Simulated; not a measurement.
Cd13H30S13: results and run times by method

Cd13H30S13 has 56 atoms, and is taken here as neutral and with spin multiplicity 3, which need not be its ground state. A run at the PBE0-D4/def2-TZVP level (1181 basis functions) needed 28 s, on one NVIDIA H100 GPU and 11 threads of an AMD EPYC 7R13 (Zen 3). Every run below took under a minute.

Neighbour distances: Cd–Cd 3.21 Å, Cd–S 2.50 to 3.04 Å, Cd–H 1.67 to 1.99 Å, S–H 1.35 to 1.38 Å. Single points, run with an electronic-structure code. Settings: def2-TZVP (1181 functions); unrestricted; no search from other starts; density fitting; core potential. Each one ran with one NVIDIA H100 GPU and 11 threads of an AMD EPYC 7R13 (Zen 3).

Method   Energy (hartree)  Wall time  Notes
PBE-D4   −7373.79029       28 s       started from an earlier run
PBE0-D4  −7374.08311       28 s

No cost ratio is given, since the runs differ in settings.

The PBE0-D4 run was launched with:
    dft run in.yaml --threads 11 --pin off --events-out ev --progress --plain --max-ram 174080MiB --backend cuda --devices 0, --max-vram 75GiB

Each time is the wall time of a single run on a host shared with other jobs, which makes it rough. The program was a development build of December 2026, and later builds may differ in speed. The results hold for the settings shown, and need not be converged.
